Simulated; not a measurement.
# Be5Hf at 2 levels of theory: results, times and hardware

The system is a crystal of composition Be5Hf. A relaxation of cell and atoms at the r²SCAN level (6 atoms, 9×9×12 k mesh) took 86 s, on 1 thread of an Arm Neoverse N1.

Starting cell: 6 atoms, space group P6/mmm, edges of 4.519, 4.519 and 3.440 Å, angles of 90°, 90° and 120°, 10.14 Å³ per atom. Relaxations of cell and atoms, run with an electronic-structure code. Settings: no spin polarisation.

| Method | Basis | k mesh | Relaxed volume (Å³/atom) | Gap (eV) | Wall time | Hardware | Notes |
| --- | --- | --- | --- | --- | --- | --- | --- |
| PBE | PAW, 420 eV | 12×12×12 | 10.16 | none | 33 s | 1 thread, AMD EPYC 7B13 (Zen 3) | also fields on a grid |
| r²SCAN | PAW, 500 eV | 9×9×12 | 10.13 | none | 86 s | 1 thread, Arm Neoverse N1 |  |

No cost ratio is given, since the runs differ in hardware and settings.

The r²SCAN run was launched with `dft run input.yaml --threads 1 --pin off --max-ram 2560MiB --backend cpu --events-out ev --progress --plain --runs-dir out`.

Times are wall-clock times, each measured once on a shared host, where other jobs can slow it. The program was a development build of December 2026, and later builds may differ in speed. The results hold for the settings shown, and need not be converged.
